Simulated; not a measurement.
# Au2F: results and run times by method

Au2F has 3 atoms, and is taken here as neutral and with spin multiplicity 2. A run at the PBE0-D4/def2-TZVP level (111 basis functions) needed 2.1 s, on 4 threads of an Arm Neoverse V1.

Neighbour distances: Au–F 2.10 Å. Single points, computed with an electronic-structure code. Settings: def2-TZVP (111 functions); unrestricted; core potential. Each run used 4 threads of an Arm Neoverse V1.

| Method | Energy (hartree) | Wall time | Notes |
| --- | --- | --- | --- |
| PBE-D4 | −371.30237 | 1.7 s | no search from other starts; started from an earlier run |
| r²SCAN-D4 | −371.37842 | 4.0 s | no search from other starts; started from an earlier run |
| PBE0-D4 | −371.19753 | 2.1 s |  |

No ratio to PBE-D4 is drawn for r²SCAN-D4 or PBE0-D4, because of different settings or a start from an earlier run.

The PBE0-D4 run was launched with `dft run in.yaml --threads 4 --pin off --events-out ev --progress --plain --max-ram 3916MiB`.

Each time is the wall time of a single run on a shared host, where other jobs can slow it. The program was a development build of December 2026, and later builds may differ in speed. Unless noted, its times include a search for a lower state from other starts. The results hold for the settings shown, and need not be converged.
